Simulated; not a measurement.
# The cost of calculations on AlGeH2BrF2

AlGeH2BrF2 has 7 atoms, and is taken here as neutral and with spin multiplicity 1. A run at the r²SCAN-D4/def2-SVP level (120 basis functions) finished in 2.2 s, on 2 threads of an Intel Xeon Platinum 8259CL (Cascade Lake). Every run below took under ten seconds.

Neighbour distances include: Ge–Br 2.51 Å, Al–Br 2.48 Å, Al–F 1.64 to 1.72 Å, Ge–H 1.63 Å. Single points, run with an electronic-structure code. Each run used 2 threads of an Intel Xeon Platinum 8259CL (Cascade Lake).

| Method | Basis | Energy (hartree) | HOMO–LUMO gap (eV) | Wall time | Notes |
| --- | --- | --- | --- | --- | --- |
| r²SCAN-D4 | def2-SVP (120 functions) | −5093.73141 | 3.57 | 2.2 s | no search from other starts |
| HF | STO-3G (57 functions) | −5032.79450 | – | 0.79 s |  |

No cost ratio is given, since the runs differ in settings.

The r²SCAN-D4/def2-SVP run was launched with `dft run input.yaml --threads 2 --pin off --max-ram 4350MiB --events-out events.jsonl --progress --plain --runs-dir runs`.

Each time is the wall time of a single run on a host shared with other jobs, which makes it rough. The times of the program are those of a development build of December 2026. Unless noted, its times include a search for a lower state from other starts. Results belong to these settings; their convergence is not shown here.
